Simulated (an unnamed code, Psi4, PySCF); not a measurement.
# Timings for C2H3IO: PBE, CCSD(T) and more

C2H3IO (SMILES CC(=O)I) has 7 atoms, and is taken here as neutral and with spin multiplicity 1. A run at the CCSD(T)/def2-SVP level (83 basis functions) finished in 8.1 s in the unnamed code, on 1 thread of an Arm Neoverse V2.

Neighbour distances: C–I 2.20 Å, C–O 1.18 Å, C–C 1.49 Å, C–H 1.09 Å. Single points, run with the unnamed code. Settings: def2-SVP (83 functions); core potential. Each run used 1 thread of an Arm Neoverse V2.

| Method | Energy (hartree) | Correlation energy (hartree) | HOMO–LUMO gap (eV) | Wall time | Notes |
| --- | --- | --- | --- | --- | --- |
| PBE | −450.64080 | – | 3.98 | 5.4 s |  |
| SVWN5 | −449.16598 | – | 3.91 | 3.6 s |  |
| r²SCAN | −450.86151 | – | 4.48 | 11 s |  |
| HF | −448.87429 | – | 12.78 | 2.4 s |  |
| HSE06 | −450.65954 | – | 5.52 | 7.2 s |  |
| PBE0 | −450.66848 | – | 6.31 | 7.2 s |  |
| ωB97M-V | −450.74590 | – | 10.77 | 67 s |  |
| PBE-QIDH | −450.31388 | – | – | 9.3 s | 7 frozen orbitals |
| MP2 | −449.45171 | −0.57742 | – | 3.0 s | 7 frozen orbitals |
| RPA@PBE | −449.73277 | −0.89687 | – | 10 s | 7 frozen orbitals |
| CCSD(T) | −449.49670 | −0.62241 | – | 8.1 s | 7 frozen orbitals |

With matching settings and hardware, PBE-QIDH took about 1.7 times as long as PBE, MP2 about 0.55 times and RPA@PBE about 1.9 times. A ratio under one can come from fewer iterations or a quieter host. No ratio to PBE is drawn for CCSD(T), since the runs differ in settings. MP2 gives 93 % of the correlation energy of CCSD(T).

The geometry is the same as above. Single points, run with Psi4 1.11. Settings: def2-SVP (83 functions); core potential.

| Method | Energy (hartree) | Correlation energy (hartree) | HOMO–LUMO gap (eV) | Dipole (D) | Hardware | Notes |
| --- | --- | --- | --- | --- | --- | --- |
| revPBE | −450.83181 | – | 4.01 | 2.64 | 1 thread, Intel Xeon Platinum 8259CL (Cascade Lake) |  |
| r²SCAN | −450.86128 | – | 4.48 | 2.82 | 1 thread, Intel Xeon Platinum 8259CL (Cascade Lake) |  |
| HF | −448.87429 | – | 12.78 | 3.00 | 1 thread, Intel Xeon 6975P-C (Granite Rapids) | also forces |
| BHLYP | −450.68568 | – | 8.55 | 2.80 | 1 thread, Intel Xeon Platinum 8259CL (Cascade Lake) |  |
| DSD-PBEP86 | −450.02822 | – | – | – | 1 thread, AMD EPYC 7R43 (Zen 3) | 7 frozen orbitals; density fitting for correlation |
| MP2 | −449.45171 | −0.57742 | – | – | 1 thread, Intel Xeon 6975P-C (Granite Rapids) | 7 frozen orbitals |
| MP3 | −449.46675 | −0.59246 | – | – | 1 thread, AMD EPYC 7R43 (Zen 3) | 7 frozen orbitals |
| CCSD(T) | −449.49670 | −0.62241 | – | – | 1 thread, Intel Xeon Platinum 8259CL (Cascade Lake) | 7 frozen orbitals |

MP2 gives 93 % of the correlation energy of CCSD(T).

Neighbour distances at the start: C–I 2.25 Å, C–O 1.19 Å, C–C 1.50 Å, C–H 1.11 Å. Geometry optimisations, run with the unnamed code. Settings: core potential.

| Method | Basis | Energy (hartree) | Dipole (D) | Wall time | Hardware | Notes |
| --- | --- | --- | --- | --- | --- | --- |
| PBE-D4 | def2-SVP (83 functions) | −450.64787 | 2.78 | 28 s | 2 threads, Intel Xeon at 2.5 GHz (Skylake/Cascade Lake) |  |
| r²SCAN-D4 | def2-TZVPP (185 functions) | −451.05400 | 2.90 | 21 s | 4 threads, Arm Neoverse V2 |  |
| B3LYP-D4 | def2-TZVPP (185 functions) | −451.12520 | 2.82 | 23 s | 4 threads, Arm Neoverse V2 |  |
| B2PLYP | def2-TZVPP (185 functions) | −450.73253 | – | 1.8 min | 4 threads, Intel Xeon at 2.5 GHz (Skylake/Cascade Lake) | 7 frozen orbitals |

No ratio to PBE-D4/def2-SVP is drawn for r²SCAN-D4/def2-TZVPP, B3LYP-D4/def2-TZVPP or B2PLYP/def2-TZVPP, since the runs differ in hardware and settings.

Another geometry was used too. Neighbour distances: C–I 2.19 Å, C–O 1.18 Å, C–C 1.48 Å, C–H 1.09 Å. Single points, run with PySCF 2.14.0. Settings: core potential.

| Method | Basis | Energy (hartree) | Correlation energy (hartree) | HOMO–LUMO gap (eV) | Dipole (D) | Hardware | Notes |
| --- | --- | --- | --- | --- | --- | --- | --- |
| PBE | def2-SVP (83 functions) | −450.64017 | – | 3.93 | 2.70 | 1 thread, Arm Neoverse V1 |  |
| r²SCAN | def2-SVP (83 functions) | −450.86099 | – | 4.43 | 2.88 | 1 thread, Arm Neoverse V1 |  |
| HF | def2-SVP (83 functions) | −448.87370 | – | 12.84 | 3.06 | 1 thread, Intel Xeon at 2.7 GHz | also forces |
| PBE0 | def2-SVP (83 functions) | −450.66805 | – | 6.26 | 2.82 | 1 thread, Arm Neoverse V1 |  |
| B2PLYP | def2-SVP (83 functions) | −450.39331 | – | – | – | 1 thread, Arm Neoverse V1 | 7 frozen orbitals |
| MP2 | def2-TZVP (161 functions) | −450.11764 | −1.05289 | – | – | 1 thread, Intel Xeon at 2.7 GHz | 7 frozen orbitals; also forces |
| CCSD(T) | def2-SVP (83 functions) | −449.49598 | −0.62228 | – | – | 1 thread, Arm Neoverse V1 | 7 frozen orbitals |

The CCSD(T)/def2-SVP (unnamed code) run was launched with `dft run input.yaml --threads 1 --pin off --max-ram 3480MiB --events-out events.jsonl --progress --plain --runs-dir runs`.

Each time is the wall time of a single run on a host shared with other jobs, which makes it rough. The times of the unnamed code are those of a development build of December 2026. Unless noted, its times include a search for a lower state from other starts. The results hold for the settings shown, and need not be converged.
